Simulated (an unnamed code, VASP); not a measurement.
# What HSE06 cost for AlB32P32

The system is a supercell of composition AlB32P32 with a charge of +2 per cell. A run at the HSE06 level (65 atoms, 1×1×1 shifted k mesh) needed 81 s in the unnamed code, on 8 threads of an AMD EPYC 9R45 (Zen 5).

Cell: 65 atoms, edges of 9.040 Å, angles of 90°, 11.37 Å³ per atom. Single point with forces, populations and analysis of states, computed with the unnamed code. Settings: plane waves to 420 eV with PAW; a 1×1×1 shifted k mesh; spin-polarised; symmetry off. HSE06 took 81 s on 8 threads of an AMD EPYC 9R45 (Zen 5). Result: largest force 0.124 eV/Å.

At one k point in this cell, the results of HSE06 may be off.

The cell is the same as above. Single point with forces, stress and populations, computed with VASP 6.6.1. Settings: plane waves to 420 eV with PAW (Al, B, P); a 1×1×1 shifted k mesh; spin-polarised; symmetry off. PBEsol result: no gap, largest force 0.257 eV/Å.

The HSE06 run was launched with `dft run in.yaml --threads 8 --pin off --max-ram 13300MiB --runs-dir r --events-out ev --progress --plain`.

Each time is the wall time of a single run on a host shared with other jobs, which makes it rough. The times of the unnamed code are those of a development build of December 2026. With spin, its times can include a search for a lower state. The 1×1×1 mesh is coarse, and a denser one would cost more. Results belong to these settings; their convergence is not shown here.
